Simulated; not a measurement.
# What r²SCAN and PBE0 cost for HfHSCl3

HfHSCl3 has 6 atoms, and is taken here as neutral and with spin multiplicity 3, which need not be its ground state. A run at the PBE0/def2-TZVPD level (236 basis functions) finished in 66 s, on 2 threads of an Arm Neoverse V2.

Neighbour distances: Hf–Cl 2.33 Å, Hf–S 2.42 Å, S–H 1.36 Å. Single point, run with an electronic-structure code. Settings: def2-TZVPD (236 functions); unrestricted; core potential. PBE0 took 66 s on 2 threads of an Arm Neoverse V2. Result: energy −1827.00526 hartree.

Another geometry was used too. Neighbour distances: Hf–Cl 2.33 to 2.34 Å, Hf–S 2.42 Å, S–H 1.36 Å. Single point, computed with an electronic-structure code. Settings: def2-SVP (109 functions); unrestricted; no search from other starts; core potential. r²SCAN-D4 took 9.3 s on 2 threads of an Arm Neoverse V2. Result: energy −1826.90368 hartree.

The PBE0/def2-TZVPD run was launched with `dft run input.yaml --threads 2 --pin off --max-ram 5220MiB --events-out events.jsonl --progress --plain --runs-dir runs`.

Each time is the wall time of a single run on a host shared with other jobs, which makes it rough. The times of the program are those of a development build of December 2026. Unless noted, its times include a search for a lower state from other starts. Results belong to these settings; their convergence is not shown here.
